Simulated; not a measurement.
# What r²SCAN and CCSD(T) cost for C4H4ClNS

C4H4ClNS (SMILES Cc1ncsc1Cl) has 11 atoms, and is taken here as neutral and with spin multiplicity 1. A run at the CCSD(T)/def2-SVP level (126 basis functions) needed 32 s, on 2 threads of an Arm Neoverse V1. Every run below took under a minute.

Neighbour distances include: C–Cl 1.71 Å, C–S 1.73 Å, C–N 1.29 to 1.37 Å, C–C 1.38 to 1.49 Å. Single points, run with an electronic-structure code. Hardware for each run: 2 threads of an Arm Neoverse V1.

| Method | Basis | Energy (hartree) | Correlation energy (hartree) | Wall time | Notes |
| --- | --- | --- | --- | --- | --- |
| MP2 | def2-TZVPP (295 functions) | −1066.56505 | −1.20699 | 17 s | 15 frozen orbitals |
| CCSD(T) | def2-SVP (126 functions) | −1065.86878 | −1.04574 | 32 s | 15 frozen orbitals |

No ratio is drawn from the two times, since the runs differ in settings.

Another geometry was used too. Neighbour distances include: C–Cl 1.71 Å, C–S 1.74 Å, C–N 1.28 to 1.36 Å, C–C 1.37 to 1.49 Å. Single point, computed with an electronic-structure code. Settings: def2-SVP (126 functions); no search from other starts. r²SCAN-D4 took 3.6 s on 2 threads of an Arm Neoverse V1. Result: energy −1067.37024 hartree, HOMO–LUMO gap 4.35 eV.

The CCSD(T)/def2-SVP run was launched with `dft run input.yaml --threads 2 --pin off --max-ram 5220MiB --events-out events.jsonl --progress --plain --runs-dir runs`.

Each time is the wall time of a single run on a host shared with other jobs, which makes it rough. The program was a development build of December 2026, and later builds may differ in speed. Unless noted, its times include a search for a lower state from other starts. The results hold for the settings shown, and need not be converged.
